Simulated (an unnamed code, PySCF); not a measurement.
# Timings for C4H6B: r²SCAN, CCSD(T) and more

C4H6B (SMILES Bc1c[c+]1C) has 11 atoms, and is taken here with a charge of +1 and with spin multiplicity 1. A run at the CCSD(T)/def2-SVP level (100 basis functions) needed 8.7 s in the unnamed code, on 2 threads of an Intel Xeon at 2.7 GHz. Every run below took under a minute.

Neighbour distances: C–C 1.35 to 1.46 Å, B–C 1.53 Å, C–H 1.09 to 1.10 Å, B–H 1.20 Å. Single points, computed with the unnamed code. Each run used 2 threads of an Intel Xeon at 2.7 GHz.

| Method | Basis | Energy (hartree) | Correlation energy (hartree) | Wall time | Notes |
| --- | --- | --- | --- | --- | --- |
| MP2 | def2-TZVPP (239 functions) | −180.08453 | −0.68608 | 7.2 s | 5 frozen orbitals |
| CCSD(T) | def2-SVP (100 functions) | −179.84112 | −0.64173 | 8.7 s | 5 frozen orbitals |

No ratio is drawn from the two times, since the runs differ in settings.

Another geometry was used too. Neighbour distances: C–C 1.36 to 1.43 Å, B–C 1.48 Å, C–H 1.07 to 1.09 Å, B–H 1.16 Å. TDDFT calculation with polarisability and fields on a grid, run with PySCF 2.14.0 (with in-house routines). Settings: def2-SVPD (148 functions); density fitting; PBE0 (6 singlets and 2 triplets). Result: lowest singlet excitation 6.02 eV, HOMO–LUMO gap 7.95 eV.

Another geometry was used too. Neighbour distances: C–C 1.36 to 1.43 Å, B–C 1.48 Å, C–H 1.07 to 1.10 Å, B–H 1.16 Å. Single point, run with the unnamed code. Settings: def2-SVP (100 functions); no search from other starts. r²SCAN-D4 took 1.2 s on 2 threads of an Intel Xeon at 2.7 GHz. Result: energy −180.26617 hartree.

The CCSD(T)/def2-SVP run was launched with `dft run input.yaml --threads 2 --pin off --max-ram 4350MiB --events-out events.jsonl --progress --plain --runs-dir runs`.

Each time is the wall time of a single run on a host shared with other jobs, which makes it rough. The times of the unnamed code are those of a development build of December 2026. Unless noted, its times include a search for a lower state from other starts. Results belong to these settings; their convergence is not shown here.
